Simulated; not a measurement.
# Timings for C4H6BFSi: HF and r²SCAN

C4H6BFSi (SMILES FC1=C([SiH3])C=CB1) has 13 atoms, and is taken here as neutral and with spin multiplicity 1. A run at the r²SCAN-D4/def2-SVP level (132 basis functions) finished in 1.7 s, on 2 threads of an Intel Xeon 6975P-C (Granite Rapids). Every run below took under ten seconds.

Neighbour distances include: Si–C 1.88 Å, C–F 1.35 Å, C–C 1.34 to 1.50 Å, B–C 1.56 to 1.58 Å. Single points, run with an electronic-structure code. Each one ran with 2 threads of an Intel Xeon 6975P-C (Granite Rapids).
- r²SCAN-D4 (def2-SVP, 132 functions; no search from other starts): 1.7 s; energy −569.65855 hartree, HOMO–LUMO gap 1.61 eV
- HF (STO-3G, 45 functions): 0.20 s; energy −561.06455 hartree

No cost ratio is given, since the runs differ in settings.

The r²SCAN-D4/def2-SVP run was launched with `dft run input.yaml --threads 2 --pin off --max-ram 5220MiB --events-out events.jsonl --progress --plain --runs-dir runs`.

Each time is the wall time of a single run on a shared host, where other jobs can slow it. The times of the program are those of a development build of December 2026. Unless noted, its times include a search for a lower state from other starts. The results hold for the settings shown, and need not be converged.
